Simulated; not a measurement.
How long does r²SCAN take for C5H6BNO?

C5H6BNO (SMILES NC1=CBC=C1C=O) has 14 atoms, and is taken here as neutral and with spin multiplicity 1. A run at the r²SCAN-D4/def2-SVP level (142 basis functions) finished in 3.0 s, on 2 threads of an Intel Xeon at 2.7 GHz.

Neighbour distances include: C–O 1.21 Å, C–N 1.34 Å, C–C 1.35 to 1.50 Å, B–C 1.51 to 1.60 Å. Single points, computed with an electronic-structure code. Each run used 2 threads of an Intel Xeon at 2.7 GHz.

Method     Basis                     Energy (hartree)  HOMO–LUMO gap (eV)  Wall time  Notes
r²SCAN-D4  def2-SVP (142 functions)  −348.45937        1.63                3.0 s      no search from other starts
HF         STO-3G (46 functions)     −342.36950        –                   0.39 s

No cost ratio is given, since the runs differ in settings.

The r²SCAN-D4/def2-SVP run was launched with:
    dft run input.yaml --threads 2 --pin off --max-ram 5220MiB --events-out events.jsonl --progress --plain --runs-dir runs

Times are wall-clock times, each measured once on a shared host, where other jobs can slow it. The times of the program are those of a development build of December 2026. Unless noted, its times include a search for a lower state from other starts. The results hold for the settings shown, and need not be converged.
